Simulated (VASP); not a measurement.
# Timings for NdN: PBE and r²SCAN

The system is a crystal of composition NdN. A run at the r²SCAN level (2 atoms, 10×10×10 k mesh) needed 7.6 min in VASP, with 1 MPI rank on an Intel Xeon.

Cell: 2 atoms, space group F-43m, edges of 3.833 Å, angles of 60°, 19.91 Å³ per atom. Single points, computed with VASP 6.6.1. Settings: a 10×10×10 k mesh. Each run used 1 MPI rank on an Intel Xeon.

| Method | Basis | Gap (eV) | Pressure (GPa) | Net moment (μB) | Wall time | Notes |
| --- | --- | --- | --- | --- | --- | --- |
| PBE | PAW (N, Nd), 600 eV | none | −4.5 | – | 28 s | no spin polarisation |
| r²SCAN | PAW (N, Nd), 800 eV | none | −0.1 | 3.00 | 7.6 min | spin-polarised; also populations and fields on a grid |

No ratio is drawn from the two times, since the runs differ in settings. The time of r²SCAN includes a first step with PBE, which took 2.7 min.

Each step of the r²SCAN run was launched with `mpirun -np 1 vasp_std > vasp.out`.

Each time is the wall time of a single run on a shared host, where other jobs can slow it. Some runs may not have reached the lowest state. Results belong to these settings; their convergence is not shown here.
